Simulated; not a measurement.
InN2 at 11 levels of theory: results, times and hardware

InN2 has 3 atoms, and is taken here as neutral and with spin multiplicity 2. A run at the CCSD(T)/def2-TZVPP level (112 basis functions) took 6.0 s, on 4 threads of an Intel Xeon Platinum 8488C (Sapphire Rapids), building on an earlier run. Every run below took under ten seconds.

Neighbour distances: N–N 1.11 Å. No bond of normal length joins In and N2, which come within 2.84 Å. Single points, run with an electronic-structure code. Settings: unrestricted. Each run used 4 threads of an Intel Xeon Platinum 8488C (Sapphire Rapids).

Method        Basis                       Energy (hartree)  Correlation energy (hartree)  Wall time  Notes
LDA           def2-TZVP (112 functions)   −298.48957        –                             0.40 s     no search from other starts; core potential; started from an earlier run
BLYP-D4       def2-TZVP (112 functions)   −299.64904        –                             0.95 s     no search from other starts; core potential; started from an earlier run
r²SCAN-D4     def2-TZVP (112 functions)   −299.69736        –                             1.6 s      no search from other starts; core potential; started from an earlier run
HF            STO-3G (37 functions)       −5790.26956       –                             0.30 s     no search from other starts
CAM-B3LYP-D4  def2-TZVP (112 functions)   −299.61911        –                             1.9 s      no search from other starts; core potential; started from an earlier run
HSE06-D4      def2-TZVP (112 functions)   −299.55469        –                             1.0 s      no search from other starts; core potential; started from an earlier run
PBE0-D4       def2-TZVP (112 functions)   −299.56080        –                             3.0 s      core potential; started from an earlier run
PBE-QIDH      def2-TZVP (112 functions)   −299.32981        –                             1.6 s      6 frozen orbitals; no search from other starts; core potential; started from an earlier run
MP2           def2-TZVP (112 functions)   −298.81377        −0.63570                      0.95 s     6 frozen orbitals; no search from other starts; core potential; started from an earlier run
RPA@PBE       def2-TZVP (112 functions)   −299.06583        −0.92999                      1.5 s      6 frozen orbitals; no search from other starts; core potential; started from an earlier run
CCSD(T)       def2-TZVPP (112 functions)  −298.83274        −0.65467                      6.0 s      6 frozen orbitals; no search from other starts; core potential; started from an earlier run

No ratio to LDA/def2-TZVP is drawn for the higher levels, because of different settings or a start from an earlier run.

The CCSD(T)/def2-TZVPP run was launched with:
    dft run in.yaml --threads 4 --pin off --events-out ev --progress --plain --max-ram 3916MiB

Times are wall-clock times, each measured once on a shared host, where other jobs can slow it. The program was a development build of December 2026, and later builds may differ in speed. Unless noted, its times include a search for a lower state from other starts. The results hold for the settings shown, and need not be converged.
